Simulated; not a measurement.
# What PBE0 and CCSD(T) cost for C2FLiS

C2FLiS has 5 atoms, and is taken here as neutral and with spin multiplicity 1. A run at the CCSD(T)/def2-TZVPP level (154 basis functions) finished in 50 s, on 1 thread of an Arm Neoverse V1. Every run below took under a minute.

Neighbour distances include: C–S 1.66 Å, Li–S 2.33 Å, C–F 1.31 Å, C–C 1.26 Å. Single points, computed with an electronic-structure code. Each one ran with 1 thread of an Arm Neoverse V1.
- PBE0 (def2-TZVPD, 177 functions; also forces): 7.5 s; energy −581.45741 hartree, HOMO–LUMO gap 3.96 eV, dipole 5.22 D
- CCSD(T) (def2-TZVPP, 154 functions; 8 frozen orbitals): 50 s; energy −580.99202 hartree, correlation energy −0.81936 hartree

No ratio is drawn from the two times, since the runs differ in settings.

The CCSD(T)/def2-TZVPP run was launched with `dft run input.yaml --threads 1 --pin off --max-ram 2610MiB --events-out events.jsonl --progress --plain --runs-dir runs`.

Each time is the wall time of a single run on a host shared with other jobs, which makes it rough. The program was a development build of December 2026, and later builds may differ in speed. Unless noted, its times include a search for a lower state from other starts. Results belong to these settings; their convergence is not shown here.
